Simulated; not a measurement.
# CHLiOZn at 3 levels of theory: results, times and hardware

CHLiOZn (SMILES [Li-]1[O+]=[CH][Zn]1) has 5 atoms, and is taken here as neutral and with spin multiplicity 1. A run at the CCSD(T)/def2-TZVPP level (159 basis functions) needed 3.8 min, on 1 thread of an Arm Neoverse N1. Every run below took under five minutes.

Neighbour distances include: Zn–C 2.24 Å, Li–Zn 2.56 Å, C–O 1.25 Å, Li–O 1.82 Å. Single points, run with an electronic-structure code. Each run used 1 thread of an Arm Neoverse N1.
- PBE0 (def2-TZVPD, 154 functions; also forces): 14 s; energy −1900.45676 hartree, HOMO–LUMO gap 3.18 eV, dipole 3.39 D
- CCSD(T) (def2-TZVPP, 159 functions; 7 frozen orbitals): 3.8 min; energy −1899.79753 hartree, correlation energy −1.22516 hartree

No cost ratio is given, since the runs differ in settings.

Another geometry was used too. Neighbour distances include: Zn–C 2.34 Å, Li–Zn 2.43 Å, C–O 1.27 Å, Li–O 1.76 Å. Single point, run with an electronic-structure code. Settings: def2-SVP (73 functions); no search from other starts. r²SCAN-D4 took 4.2 s on 1 thread of an Arm Neoverse N1. Result: energy −1900.36446 hartree.

The CCSD(T)/def2-TZVPP run was launched with `dft run input.yaml --threads 1 --pin off --max-ram 2610MiB --events-out events.jsonl --progress --plain --runs-dir runs`.

Times are wall-clock times, each measured once on a host shared with other jobs, which makes it rough. The times of the program are those of a development build of December 2026. Unless noted, its times include a search for a lower state from other starts. The results hold for the settings shown, and need not be converged.
